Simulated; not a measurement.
# What r²SCAN and CCSD(T) cost for C4H2ClFO

C4H2ClFO (SMILES O=C1C=C(Cl)C1F) has 9 atoms, and is taken here as neutral and with spin multiplicity 1. A run at the CCSD(T)/def2-SVP level (112 basis functions) finished in 15 s, on 2 threads of an Intel Xeon at 2.7 GHz. Every run below took under a minute.

Neighbour distances include: C–Cl 1.70 Å, C–F 1.37 Å, C–O 1.21 Å, C–C 1.37 to 1.58 Å. Single points, computed with an electronic-structure code. Hardware for each run: 2 threads of an Intel Xeon at 2.7 GHz.
- MP2 (def2-TZVPP, 256 functions; 11 frozen orbitals): 9.6 s; energy −787.78843 hartree, correlation energy −1.27970 hartree
- CCSD(T) (def2-SVP, 112 functions; 11 frozen orbitals): 15 s; energy −787.03468 hartree, correlation energy −1.07780 hartree

No cost ratio is given, since the runs differ in settings.

Another geometry was used too. Neighbour distances include: C–Cl 1.67 Å, C–F 1.37 Å, C–O 1.19 Å, C–C 1.35 to 1.57 Å. Single point, run with an electronic-structure code. Settings: def2-SVP (112 functions); no search from other starts. r²SCAN-D4 took 2.0 s on 2 threads of an Intel Xeon at 2.7 GHz. Result: energy −788.23789 hartree.

The CCSD(T)/def2-SVP run was launched with `dft run input.yaml --threads 2 --pin off --max-ram 4350MiB --events-out events.jsonl --progress --plain --runs-dir runs`.

Each time is the wall time of a single run on a shared host, where other jobs can slow it. The times of the program are those of a development build of December 2026. Unless noted, its times include a search for a lower state from other starts. Results belong to these settings; their convergence is not shown here.
